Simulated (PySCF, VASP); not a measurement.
# The cost of calculations on BNH6

The system is BNH6 in a periodic box. A run at the G₀W₀@PBE0 level (8 atoms, 1×1×1 k mesh) took 19 s in PySCF, on 2 threads of an Intel Xeon at 2.7 GHz, building on an earlier run.

Cell: 8 atoms, edges of 12.000 Å, angles of 90°. Single points, run with PySCF 2.14.0. Settings: Gaussian basis cc-pvdz (all-electron); a 1×1×1 k mesh; no spin polarisation; integrals read from an earlier run. Each run used 2 threads of an Intel Xeon at 2.7 GHz.
- RPA@PBE (2 frozen bands; time includes a second solve with a finite-size correction): 22 s; correlation energy −1.766 eV/atom
- G₀W₀@PBE0 (2 frozen bands): 19 s; gap 12.93 eV

No ratio is drawn from the two times, because of a start from an earlier run. The 12.93 eV of G₀W₀@PBE0 is a quasiparticle gap; its starting point has 8.33 eV.

The cell is the same as above. Single point with forces, computed with VASP 6.6.1. Settings: plane waves to 400 eV with PAW (B, H, N); a 1×1×1 k mesh; no spin polarisation. RPBE result: gap 5.01 eV, largest force 0.451 eV/Å.

The G₀W₀@PBE0 run was launched with `OMP_NUM_THREADS=2 python -u run.py > log`.

Each time is the wall time of a single run on a shared host, where other jobs can slow it. Gaps lie between the cell's highest filled and lowest empty level on the k mesh. The results hold for the settings shown, and need not be converged.
